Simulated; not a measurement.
# Timings for BGeH3F2: HF and r²SCAN

BGeH3F2 has 7 atoms, and is taken here as neutral and with spin multiplicity 1. A run at the r²SCAN-D4/def2-SVP level (89 basis functions) finished in 1.4 s, on 2 threads of an AMD EPYC 7R43 (Zen 3). Every run below took under ten seconds.

Neighbour distances: Ge–F 1.80 Å, B–F 1.32 Å, Ge–H 1.68 Å, B–H 1.18 Å. No bond of normal length joins BH2F and GeHF, which come within 2.63 Å. Single points, run with an electronic-structure code. Each one ran with 2 threads of an AMD EPYC 7R43 (Zen 3).

| Method | Basis | Energy (hartree) | HOMO–LUMO gap (eV) | Wall time | Notes |
| --- | --- | --- | --- | --- | --- |
| r²SCAN-D4 | def2-SVP (89 functions) | −2302.81204 | 2.91 | 1.4 s | no search from other starts |
| HF | STO-3G (36 functions) | −2273.90648 | – | 0.26 s |  |

No cost ratio is given, since the runs differ in settings.

The r²SCAN-D4/def2-SVP run was launched with `dft run input.yaml --threads 2 --pin off --max-ram 4350MiB --events-out events.jsonl --progress --plain --runs-dir runs`.

Each time is the wall time of a single run on a host shared with other jobs, which makes it rough. The program was a development build of December 2026, and later builds may differ in speed. Unless noted, its times include a search for a lower state from other starts. Results belong to these settings; their convergence is not shown here.
